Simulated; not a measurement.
# What PBE and r²SCAN cost for Sc2Ta

The system is a crystal of composition Sc2Ta. A run at the r²SCAN level (6 atoms, 10×10×4 k mesh) took 95 s, on 1 thread of an Intel Xeon at 2.5 GHz (Skylake/Cascade Lake). Every run below took under ten minutes.

Cell: 6 atoms, space group P4/nmm, edges of 3.440, 3.440 and 11.510 Å, angles of 90°, 22.70 Å³ per atom. Single points with forces and stress, computed with an electronic-structure code. Settings: a 10×10×4 k mesh; no spin polarisation. Hardware for each run: 1 thread of an Intel Xeon at 2.5 GHz (Skylake/Cascade Lake).
- PBE (plane waves to 420 eV with PAW; also bands on a path, DOS, Bader charges and populations): 5.0 min; no gap, pressure 0.0 GPa, largest force 0.004 eV/Å
- r²SCAN (plane waves to 500 eV with PAW): 95 s; no gap, pressure −0.2 GPa, largest force 0.253 eV/Å

No ratio is drawn from the two times, since the runs differ in settings.

The r²SCAN run was launched with `dft run input.yaml --threads 1 --pin off --max-ram 2560MiB --backend cpu --events-out ev --progress --plain --runs-dir out`.

Each time is the wall time of a single run on a host shared with other jobs, which makes it rough. The program was a development build of December 2026, and later builds may differ in speed. The results hold for the settings shown, and need not be converged.
